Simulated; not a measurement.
# How long does CCSD(T) take for CH2Ge3?

CH2Ge3 has 6 atoms, and is taken here as neutral and with spin multiplicity 1. A run at the CCSD(T)/def2-SVP level (120 basis functions) finished in 8.7 s, on 2 threads of an Arm Neoverse V2. Every run below took under ten seconds.

Neighbour distances: Ge–Ge 2.43 Å, Ge–C 1.94 to 2.20 Å, Ge–H 1.55 Å, C–H 1.10 Å. Single points, computed with an electronic-structure code. Each run used 2 threads of an Arm Neoverse V2.

| Method | Basis | Energy (hartree) | Correlation energy (hartree) | Wall time | Notes |
| --- | --- | --- | --- | --- | --- |
| MP2 | def2-TZVPP (203 functions) | −6265.96571 | −0.87950 | 6.6 s | 28 frozen orbitals |
| CCSD(T) | def2-SVP (120 functions) | −6265.06476 | −0.81525 | 8.7 s | 28 frozen orbitals |

No ratio is drawn from the two times, since the runs differ in settings.

Another geometry was used too. Neighbour distances: Ge–Ge 2.48 Å, Ge–C 1.91 to 2.26 Å, Ge–H 1.59 Å, C–H 1.09 Å. Single point, run with an electronic-structure code. Settings: def2-SVP (120 functions); no search from other starts. r²SCAN-D4 took 2.5 s on 2 threads of an Arm Neoverse V2. Result: energy −6269.42552 hartree.

The CCSD(T)/def2-SVP run was launched with `dft run input.yaml --threads 2 --pin off --max-ram 4350MiB --events-out events.jsonl --progress --plain --runs-dir runs`.

Each time is the wall time of a single run on a host shared with other jobs, which makes it rough. The times of the program are those of a development build of December 2026. Unless noted, its times include a search for a lower state from other starts. Results belong to these settings; their convergence is not shown here.
